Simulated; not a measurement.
# Timings for AlS2ClF: HF and PBE0

AlS2ClF has 5 atoms, and is taken here with a charge of −1 and with spin multiplicity 1. A run at the PBE0-D4/def2-SVPD level (128 basis functions) finished in 6.9 s, on 1 thread of an Arm Neoverse V2. Every run below took under ten seconds.

Neighbour distances: S–S 2.28 Å, Al–S 2.13 Å, Al–F 1.66 Å. No bond of normal length joins AlS2F and Cl, which come within 3.11 Å. Single point with forces, run with an electronic-structure code. Settings: def2-SVPD (128 functions). PBE0-D4 took 6.9 s on 1 thread of an Arm Neoverse V2. Result: energy −1597.91194 hartree.

Another geometry was used too. Neighbour distances: S–S 2.26 Å, Al–S 2.13 Å, Al–F 1.64 Å. No bond of normal length joins AlS2F and Cl, which come within 3.12 Å. Single point with forces, run with an electronic-structure code. Settings: def2-SVPD (128 functions). HF took 4.0 s on 1 thread of an Arm Neoverse V1. Result: energy −1595.58255 hartree.

The PBE0-D4 run was launched with `dft run input.yaml --threads 1 --pin off --max-ram 2560MiB --backend cpu --events-out ev --progress --plain --runs-dir out`.

Each time is the wall time of a single run on a shared host, where other jobs can slow it. The program was a development build of December 2026, and later builds may differ in speed. Unless noted, its times include a search for a lower state from other starts. Results belong to these settings; their convergence is not shown here.
